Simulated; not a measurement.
# How long does r²SCAN take for Ag3In3Ge2F?

The system is a crystal of composition Ag3In3Ge2F. A run at the r²SCAN level (18 atoms, 6×6×6 k mesh) needed 2.1 min, on 1 thread of an Intel Xeon 6975P-C (Granite Rapids). Every run below took under ten minutes.

Cell: 18 atoms, space group P6_3/mcm, edges of 8.675, 8.675 and 5.579 Å, angles of 90°, 90° and 120°, 20.20 Å³ per atom. Single points with forces and stress, computed with an electronic-structure code. Settings: a 6×6×6 k mesh; no spin polarisation. Each run used 1 thread of an Intel Xeon 6975P-C (Granite Rapids).
- PBE (plane waves to 420 eV with PAW; also bands on a path, DOS, populations and fields on a grid): 5.0 min; no gap, pressure 0.0 GPa, largest force 0.000 eV/Å
- r²SCAN (plane waves to 500 eV with PAW): 2.1 min; no gap, pressure −2.2 GPa, largest force 0.105 eV/Å

No ratio is drawn from the two times, since the runs differ in settings.

The r²SCAN run was launched with `dft run input.yaml --threads 1 --pin off --max-ram 2560MiB --backend cpu --events-out ev --progress --plain --runs-dir out`.

Times are wall-clock times, each measured once on a shared host, where other jobs can slow it. The times of the program are those of a development build of December 2026. The results hold for the settings shown, and need not be converged.
